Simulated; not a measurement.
# Mg3Si: results and run times by method

Mg3Si has 4 atoms, and is taken here as neutral and with spin multiplicity 5, which need not be its ground state. A run at the CCSD(T)/def2-TZVPP level (138 basis functions) took 1.8 min, on 4 threads of an Intel Xeon at 2.5 GHz, building on an earlier run. Every run below took under five minutes.

Neighbour distances: Mg–Si 2.61 to 2.93 Å, Mg–Mg 3.01 Å. Single points, run with an electronic-structure code. Settings: unrestricted; no search from other starts. Each one ran with 4 threads of an Intel Xeon at 2.5 GHz.

| Method | Basis | Energy (hartree) | Correlation energy (hartree) | Wall time | Notes |
| --- | --- | --- | --- | --- | --- |
| PBE-D4 | def2-TZVP (133 functions) | −889.14811 | – | 2.7 s | started from an earlier run |
| revPBE-D4 | def2-TZVP (133 functions) | −889.47798 | – | 2.8 s | started from an earlier run |
| r²SCAN-D4 | def2-TZVP (133 functions) | −889.54971 | – | 5.5 s | started from an earlier run |
| HF | STO-3G (36 functions) | −876.57842 | – | 0.40 s |  |
| BHLYP-D4 | def2-TZVP (133 functions) | −889.64669 | – | 4.4 s | started from an earlier run |
| PBE0-D4 | def2-TZVP (133 functions) | −889.22428 | – | 3.6 s | started from an earlier run |
| ωB97X-V | def2-TZVP (133 functions) | −889.46640 | – | 13 s | started from an earlier run |
| MP2 | def2-TZVP (133 functions) | −888.35262 | −0.64553 | 3.7 s | 8 frozen orbitals; started from an earlier run |
| RPA@PBE | def2-TZVP (133 functions) | −888.73354 | −1.06570 | 4.5 s | 8 frozen orbitals; started from an earlier run |
| CCSD(T) | def2-TZVPP (138 functions) | −888.41631 | −0.70921 | 1.8 min | 8 frozen orbitals; started from an earlier run |

No ratio to PBE-D4/def2-TZVP is drawn for the higher levels, because of different settings or a start from an earlier run. ⟨S²⟩ of the unrestricted determinant reaches 6.16, against 6.00 for a pure spin state.

The CCSD(T)/def2-TZVPP run was launched with `dft run in.yaml --threads 4 --pin off --events-out ev --progress --plain --max-ram 3916MiB`.

Times are wall-clock times, each measured once on a host shared with other jobs, which makes it rough. The times of the program are those of a development build of December 2026. The results hold for the settings shown, and need not be converged.
